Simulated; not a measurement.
How long does PBE0 take for C10H24O6Ti?

C10H24O6Ti has 41 atoms, and is taken here as neutral and with spin multiplicity 3, which need not be its ground state. A run at the PBE0-D4/def2-TZVP level (685 basis functions) took 18 s, on one NVIDIA H100 GPU and 2 threads of an AMD EPYC 7R13 (Zen 3). Every run below took under a minute.

Neighbour distances include: Ti–O 1.80 to 2.69 Å, Ti–C 2.87 to 2.90 Å, C–O 1.39 to 1.42 Å, C–C 1.52 to 1.53 Å. Single points, run with an electronic-structure code. Settings: def2-TZVP (685 functions); unrestricted; no search from other starts; density fitting. Each run used one NVIDIA H100 GPU and 2 threads of an AMD EPYC 7R13 (Zen 3).

Method     Energy (hartree)  Wall time  Notes
PBE-D4     −1695.49018       15 s       started from an earlier run
r²SCAN-D4  −1696.21225       14 s       started from an earlier run
PBE0-D4    −1695.53567       18 s

No ratio to PBE-D4 is drawn for r²SCAN-D4 or PBE0-D4, because of different settings or a start from an earlier run.

The PBE0-D4 run was launched with:
    dft run in.yaml --threads 2 --pin off --events-out ev --progress --plain --max-ram 22528MiB --backend cuda --devices 0, --max-vram 18GiB

Times are wall-clock times, each measured once on a shared host, where other jobs can slow it. Other jobs may have used the GPU too. The program was a development build of December 2026, and later builds may differ in speed. Results belong to these settings; their convergence is not shown here.
